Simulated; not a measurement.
# Pt20 at 5 levels of theory: results, times and hardware

Pt20 has 20 atoms, and is taken here as neutral and with spin multiplicity 1. A run at the MP2/def2-SVP level (640 basis functions) took 4.1 min, on one NVIDIA H100 GPU and 5 threads of an AMD EPYC 7R13 (Zen 3), building on an earlier run.

Neighbour distances: Pt–Pt 2.53 to 3.06 Å. Single points, computed with an electronic-structure code. Settings: no search from other starts; core potential; started from an earlier run. Hardware for each run: one NVIDIA H100 GPU and 5 threads of an AMD EPYC 7R13 (Zen 3).
- BLYP-D4 (def2-TZVP, 800 functions; density fitting): 12 s; energy −2387.86551 hartree, HOMO–LUMO gap 0.06 eV
- PBE-D4 (def2-TZVP, 800 functions; density fitting; also forces): 15 s; energy −2389.07276 hartree, HOMO–LUMO gap 0.05 eV
- r²SCAN-D4 (def2-TZVP, 800 functions; density fitting): 15 s; energy −2389.02047 hartree, HOMO–LUMO gap 0.09 eV
- PBE0-D4 (def2-TZVP, 800 functions; density fitting): 34 s; energy −2387.59760 hartree, HOMO–LUMO gap 1.15 eV
- MP2 (def2-SVP, 640 functions; no frozen orbitals): 4.1 min; energy −2377.03363 hartree, correlation energy −9.21365 hartree

No ratio to PBE-D4/def2-TZVP is drawn for r²SCAN-D4/def2-TZVP, PBE0-D4/def2-TZVP or MP2/def2-SVP, since the runs differ in settings.

The MP2/def2-SVP run was launched with `dft run in.yaml --threads 5 --pin off --events-out ev --progress --plain --max-ram 66560MiB --backend cuda --devices 0, --max-vram 37GiB`.

Each time is the wall time of a single run on a host shared with other jobs, which makes it rough. Other jobs may have used the GPU too. The program was a development build of December 2026, and later builds may differ in speed. The results hold for the settings shown, and need not be converged.
